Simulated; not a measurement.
# How long does CCSD(T) take for C2H2O3?

C2H2O3 (SMILES O=C1OCO1) has 7 atoms, and is taken here as neutral and with spin multiplicity 1. A run at the CCSD(T)/def2-TZVPP level (183 basis functions) took 19 s, on 2 threads of an Intel Xeon at 2.6 GHz.

Neighbour distances: C–O 1.17 to 1.42 Å, C–H 1.09 Å. Single points, run with an electronic-structure code. Each run used 2 threads of an Intel Xeon at 2.6 GHz.

| Method | Basis | Energy (hartree) | Correlation energy (hartree) | HOMO–LUMO gap (eV) | Dipole (D) | Wall time | Notes |
| --- | --- | --- | --- | --- | --- | --- | --- |
| LDA | def2-TZVPP (183 functions) | −300.91516 | – | 7.20 | – | 0.90 s |  |
| BLYP-D4 | def2-TZVPP (183 functions) | −303.15692 | – | 7.27 | – | 1.4 s |  |
| B97M-V | def2-TZVPP (183 functions) | −303.13481 | – | 8.22 | – | 6.0 s |  |
| r²SCAN-D4 | def2-TZVPP (183 functions) | −303.05251 | – | 7.96 | 3.85 | 3.3 s | also forces |
| HSE06-D4 | def2-TZVPP (183 functions) | −302.86557 | – | 9.27 | – | 2.2 s |  |
| PBE0-D4 | def2-TZVPP (183 functions) | −302.87933 | – | 10.07 | – | 2.1 s |  |
| ωB97X-V | def2-TZVPP (183 functions) | −303.10429 | – | 14.88 | – | 5.5 s |  |
| B2PLYP | def2-TZVPP (183 functions) | −302.99364 | – | – | – | 3.7 s | 5 frozen orbitals |
| MP2 | def2-QZVPP (345 functions) | −302.69265 | −1.07556 | – | – | 12 s | 5 frozen orbitals |
| RPA@PBE | def2-TZVPP (183 functions) | −303.06159 | −1.52275 | – | – | 3.5 s | 5 frozen orbitals |
| CCSD(T) | def2-TZVPP (183 functions) | −302.65201 | −1.04814 | – | – | 19 s | 5 frozen orbitals |

With matching settings and hardware, B2PLYP/def2-TZVPP took about 2.6 times as long as BLYP-D4/def2-TZVPP, RPA@PBE/def2-TZVPP about 2.4 times and CCSD(T)/def2-TZVPP about 13 times. No ratio to BLYP-D4/def2-TZVPP is drawn for r²SCAN-D4/def2-TZVPP or MP2/def2-QZVPP, since the runs differ in settings.

Neighbour distances at the start: C–O 1.19 to 1.43 Å, C–H 1.11 Å. Geometry optimisations, computed with an electronic-structure code.

| Method | Basis | Energy (hartree) | Dipole (D) | Wall time | Hardware |
| --- | --- | --- | --- | --- | --- |
| LDA | def2-TZVP (167 functions) | −300.91458 | 3.81 | 8.5 s | 1 thread, AMD EPYC 9R45 (Zen 5) |
| r²SCAN-D4 | def2-SVP (80 functions) | −302.69013 | 3.80 | 54 s | 1 thread, Intel Xeon at 2.5 GHz (Skylake/Cascade Lake) |
| PBE0-D4 | def2-TZVP (167 functions) | −302.87863 | 3.88 | 68 s | 1 thread, Arm Neoverse N1 |

No ratio to LDA/def2-TZVP is drawn for r²SCAN-D4/def2-SVP or PBE0-D4/def2-TZVP, since the runs differ in hardware or settings.

The CCSD(T)/def2-TZVPP run was launched with `dft run in.yaml --threads 2 --pin off --events-out ev --progress --plain --max-ram 4352MiB`.

Each time is the wall time of a single run on a host shared with other jobs, which makes it rough. The times of the program are those of a development build of December 2026. Unless noted, its times include a search for a lower state from other starts. Results belong to these settings; their convergence is not shown here.
